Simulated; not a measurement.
# The cost of calculations on SiH4SO

SiH4SO (SMILES O=[SiH2].S) has 7 atoms, and is taken here as neutral and with spin multiplicity 1. A run at the r²SCAN-D4/def2-SVP level (70 basis functions) took 1.0 s, on 2 threads of an Arm Neoverse V1. Every run below took under ten seconds.

Neighbour distances: Si–O 1.51 Å, S–H 1.33 Å, Si–H 1.45 Å. No bond of normal length joins SiH2O and H2S, which come within 1.93 Å. Single points, computed with an electronic-structure code. Each run used 2 threads of an Arm Neoverse V1.

| Method | Basis | Energy (hartree) | Wall time | Notes |
| --- | --- | --- | --- | --- |
| r²SCAN-D4 | def2-SVP (70 functions) | −764.91491 | 1.0 s | no search from other starts |
| HF | STO-3G (27 functions) | −754.82477 | 0.08 s |  |

No cost ratio is given, since the runs differ in settings.

The r²SCAN-D4/def2-SVP run was launched with `dft run input.yaml --threads 2 --pin off --max-ram 4350MiB --events-out events.jsonl --progress --plain --runs-dir runs`.

Each time is the wall time of a single run on a shared host, where other jobs can slow it. The times of the program are those of a development build of December 2026. Unless noted, its times include a search for a lower state from other starts. The results hold for the settings shown, and need not be converged.
